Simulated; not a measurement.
# CH5AlBO at 6 levels of theory: results, times and hardware

CH5AlBO has 9 atoms, and is taken here with a charge of +1 and with spin multiplicity 1. A run at the CCSD(T)/def2-TZVPP level (205 basis functions) finished in 56 s, on 2 threads of an Arm Neoverse V2. Every run below took under a minute.

Neighbour distances include: Al–C 1.90 Å, Al–B 2.32 Å, B–O 1.32 Å, B–C 1.55 Å. Single points, run with an electronic-structure code. Settings: def2-TZVPP (205 functions). Each run used 2 threads of an Arm Neoverse V2.
- PBE-D4: 2.3 s; energy −383.13043 hartree
- r²SCAN-D4: 4.9 s; energy −383.33681 hartree
- B3LYP-D4: 2.9 s; energy −383.48104 hartree
- PBE0-D4: 3.0 s; energy −383.16507 hartree, HOMO–LUMO gap 6.69 eV
- ωB97M-V: 9.5 s; energy −383.36685 hartree
- CCSD(T) (8 frozen orbitals): 56 s; energy −382.71689 hartree, correlation energy −0.62492 hartree

At the same numerical settings on the same kind of machine, r²SCAN-D4 took about 2.1 times as long as PBE-D4, ωB97M-V about 4.1 times and CCSD(T) about 24 times.

The CCSD(T) run was launched with `dft run in.yaml --threads 2 --pin off --events-out ev --progress --plain --max-ram 4352MiB`.

Times are wall-clock times, each measured once on a shared host, where other jobs can slow it. The program was a development build of December 2026, and later builds may differ in speed. Unless noted, its times include a search for a lower state from other starts. The results hold for the settings shown, and need not be converged.
